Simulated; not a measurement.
What HF and r²SCAN cost for C5H12AlN

C5H12AlN (SMILES CC1=C[N+](C)([AlH3-])C1) has 19 atoms, and is taken here as neutral and with spin multiplicity 1. A run at the r²SCAN-D4/def2-SVP level (162 basis functions) needed 2.6 s, on 4 threads of an Arm Neoverse V2. Every run below took under ten seconds.

Neighbour distances include: Al–N 2.03 Å, C–N 1.44 to 1.48 Å, C–C 1.33 to 1.50 Å, Al–H 1.57 to 1.58 Å. Single points, run with an electronic-structure code. Each one ran with 4 threads of an Arm Neoverse V2.

Method     Basis                     Energy (hartree)  Wall time  Notes
r²SCAN-D4  def2-SVP (162 functions)  −494.42692        2.6 s      no search from other starts
HF         STO-3G (51 functions)     −486.70716        0.20 s

No ratio is drawn from the two times, since the runs differ in settings.

The r²SCAN-D4/def2-SVP run was launched with:
    dft run input.yaml --threads 4 --pin off --max-ram 7830MiB --events-out events.jsonl --progress --plain --runs-dir runs

Each time is the wall time of a single run on a host shared with other jobs, which makes it rough. The times of the program are those of a development build of December 2026. Unless noted, its times include a search for a lower state from other starts. The results hold for the settings shown, and need not be converged.
